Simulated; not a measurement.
# What PBE0 and CCSD(T) cost for BGeSiH2Br

BGeSiH2Br has 6 atoms, and is taken here as neutral and with spin multiplicity 1. A run at the CCSD(T)/def2-SVP level (106 basis functions) finished in 9.0 s, on 2 threads of an Intel Xeon Platinum 8375C (Ice Lake). Every run below took under ten seconds.

Neighbour distances include: Ge–Br 2.53 Å, Si–Br 2.53 Å, Ge–Si 2.80 Å, B–Ge 2.11 Å. Single points, run with an electronic-structure code. Each one ran with 2 threads of an Intel Xeon Platinum 8375C (Ice Lake).

| Method | Basis | Energy (hartree) | Correlation energy (hartree) | HOMO–LUMO gap (eV) | Dipole (D) | Wall time | Notes |
| --- | --- | --- | --- | --- | --- | --- | --- |
| PBE0 | def2-TZVPD (209 functions) | −4965.98200 | – | 3.41 | 1.46 | 7.5 s | also forces |
| MP2 | def2-TZVPP (197 functions) | −4963.26372 | −0.73067 | – | – | 6.6 s | 24 frozen orbitals |
| CCSD(T) | def2-SVP (106 functions) | −4962.49769 | −0.67453 | – | – | 9.0 s | 24 frozen orbitals |

No ratio to PBE0/def2-TZVPD is drawn for MP2/def2-TZVPP or CCSD(T)/def2-SVP, since the runs differ in settings.

The CCSD(T)/def2-SVP run was launched with `dft run input.yaml --threads 2 --pin off --max-ram 4350MiB --events-out events.jsonl --progress --plain --runs-dir runs`.

Times are wall-clock times, each measured once on a shared host, where other jobs can slow it. The times of the program are those of a development build of December 2026. Unless noted, its times include a search for a lower state from other starts. Results belong to these settings; their convergence is not shown here.
